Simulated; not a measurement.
# What PBE and r²SCAN cost for Ti37N36Cl4

The system is a slab of composition Ti37N36Cl4. A run at the r²SCAN level (77 atoms, 4×4×1 k mesh) needed 17 s, on one NVIDIA H100 GPU and 4 threads of an AMD EPYC 7R13 (Zen 3).

Cell: 77 atoms, edges of 8.994, 8.994 and 21.860 Å, angles of 90°. Single points with forces, run with an electronic-structure code. Settings: a 4×4×1 k mesh; no spin polarisation. Each run used one NVIDIA H100 GPU and 4 threads of an AMD EPYC 7R13 (Zen 3).

| Method | Basis | Gap (eV) | Largest force (eV/Å) | Wall time |
| --- | --- | --- | --- | --- |
| LDA | PAW, 420 eV | none | 2.588 | 16 s |
| PBE | PAW, 420 eV | none | 2.130 | 16 s |
| r²SCAN | PAW, 500 eV | none | 2.239 | 17 s |

No ratio to PBE is drawn for r²SCAN, since the runs differ in settings. The forces show that the atoms are well away from equilibrium.

Times are wall-clock times, each measured once on a host shared with other jobs, which makes it rough. Other jobs may have used the GPU too. The times of the program are those of a development build of December 2026. The results hold for the settings shown, and need not be converged.
